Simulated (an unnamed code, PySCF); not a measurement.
# How long does CCSD(T) take for C2H6AlF3O?

C2H6AlF3O (SMILES C[O+](C)[Al-]([F])([F])[F]) has 13 atoms, and is taken here as neutral and with spin multiplicity 1. A run at the CCSD(T)/def2-SVP level (132 basis functions) needed 23 s in the unnamed code, on 4 threads of an Intel Xeon Platinum 8259CL (Cascade Lake).

Neighbour distances: Al–F 1.65 to 1.66 Å, Al–O 1.90 Å, C–O 1.43 Å, C–H 1.09 Å. Single points, computed with the unnamed code. Each run used 4 threads of an Intel Xeon Platinum 8259CL (Cascade Lake).

| Method | Basis | Energy (hartree) | Correlation energy (hartree) | HOMO–LUMO gap (eV) | Dipole (D) | Wall time | Notes |
| --- | --- | --- | --- | --- | --- | --- | --- |
| LDA | def2-TZVPP (312 functions) | −693.22715 | – | 7.23 | – | 3.1 s |  |
| revPBE-D4 | def2-TZVPP (312 functions) | −697.27912 | – | 7.53 | – | 5.5 s |  |
| B97M-V | def2-TZVPP (312 functions) | −697.28631 | – | 8.19 | – | 15 s |  |
| r²SCAN-D4 | def2-TZVPP (312 functions) | −697.24638 | – | 8.31 | 6.15 | 9.5 s | also forces |
| HSE06-D4 | def2-TZVPP (312 functions) | −696.87306 | – | 9.33 | – | 9.5 s |  |
| LC-ωPBE | def2-TZVPP (312 functions) | −697.14301 | – | 15.15 | – | 6.5 s |  |
| PBE0-D4 | def2-TZVPP (312 functions) | −696.90020 | – | 10.11 | – | 7.0 s |  |
| B2PLYP | def2-TZVPP (312 functions) | −697.08841 | – | – | – | 15 s | 11 frozen orbitals |
| MP2 | def2-TZVPP (312 functions) | −696.22941 | −1.42291 | – | – | 11 s | 11 frozen orbitals |
| RPA@PBE | def2-TZVPP (312 functions) | −696.92658 | −2.20290 | – | – | 9.5 s | 11 frozen orbitals |
| CCSD(T) | def2-SVP (132 functions) | −695.31394 | −1.15767 | – | – | 23 s | 11 frozen orbitals |

On like hardware and at like settings, B2PLYP/def2-TZVPP took about 4.8 times as long as LDA/def2-TZVPP, MP2/def2-TZVPP about 3.4 times and RPA@PBE/def2-TZVPP about 3.1 times. No ratio to LDA/def2-TZVPP is drawn for r²SCAN-D4/def2-TZVPP or CCSD(T)/def2-SVP, since the runs differ in settings.

Neighbour distances: Al–F 1.65 to 1.66 Å, Al–O 1.90 Å, C–O 1.43 Å, C–H 1.09 Å. Single points, computed with PySCF 2.14.0. Settings: density fitting. Each run used 2 threads of an Intel Xeon Platinum 8259CL (Cascade Lake).

| Method | Basis | Energy (hartree) | Correlation energy (hartree) | HOMO–LUMO gap (eV) | Dipole (D) | Notes |
| --- | --- | --- | --- | --- | --- | --- |
| PBE-D4 | def2-TZVPP (312 functions) | −696.86272 | – | 7.42 | 6.04 |  |
| r²SCAN-D4 | def2-TZVPP (312 functions) | −697.24652 | – | 8.31 | 6.15 |  |
| PBE0-D4 | def2-TZVPP (312 functions) | −696.90031 | – | 10.10 | 6.20 |  |
| PBE-QIDH | def2-TZVPP (312 functions) | −696.76114 | – | – | – | 11 frozen orbitals |
| MP2 | def2-TZVPP (312 functions) | −696.22899 | −1.42259 | – | – | 11 frozen orbitals |
| CCSD(T) | def2-SVP (132 functions) | −695.31423 | −1.15822 | – | – | 11 frozen orbitals |

The CCSD(T)/def2-SVP (unnamed code) run was launched with `dft run in.yaml --threads 4 --pin off --events-out ev --progress --plain --max-ram 11315MiB`.

Each time is the wall time of a single run on a shared host, where other jobs can slow it. The unnamed code was a development build of December 2026, and later builds may differ in speed. Unless noted, its times include a search for a lower state from other starts. The results hold for the settings shown, and need not be converged.
